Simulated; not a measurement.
# What PBE and CCSD(T) cost for C2H5Si

C2H5Si has 8 atoms, and is taken here as neutral and with spin multiplicity 2. A run at the CCSD(T)/def2-TZVPP level (174 basis functions) took 2.1 min, on 2 threads of an Intel Xeon 6975P-C (Granite Rapids).

Neighbour distances: Si–C 1.92 Å, C–C 1.44 Å, Si–H 1.53 Å, C–H 1.08 to 1.14 Å. Single points, computed with an electronic-structure code. Settings: def2-TZVPP (174 functions); unrestricted. Each one ran with 2 threads of an Intel Xeon 6975P-C (Granite Rapids).

| Method | Energy (hartree) | Correlation energy (hartree) | Wall time | Notes |
| --- | --- | --- | --- | --- |
| PBE-D4 | −368.36264 | – | 2.2 s |  |
| r²SCAN-D4 | −368.54200 | – | 4.3 s |  |
| B3LYP-D4 | −368.65497 | – | 2.8 s |  |
| PBE0-D4 | −368.39974 | – | 2.7 s |  |
| ωB97M-V | −368.54757 | – | 6.5 s |  |
| CCSD(T) | −367.98853 | −0.48758 | 2.1 min | 7 frozen orbitals |

No ratio to PBE-D4 is drawn for the higher levels, because of different settings or searches for a lower state. ⟨S²⟩ of the unrestricted determinant reaches 1.07, against 0.75 for a pure spin state. The T1 diagnostic reaches 0.050, so coupled cluster is less dependable here than usual.

The CCSD(T) run was launched with `dft run in.yaml --threads 2 --pin off --events-out ev --progress --plain --max-ram 4352MiB`.

Times are wall-clock times, each measured once on a shared host, where other jobs can slow it. The times of the program are those of a development build of December 2026. Unless noted, its times include a search for a lower state from other starts. The results hold for the settings shown, and need not be converged.
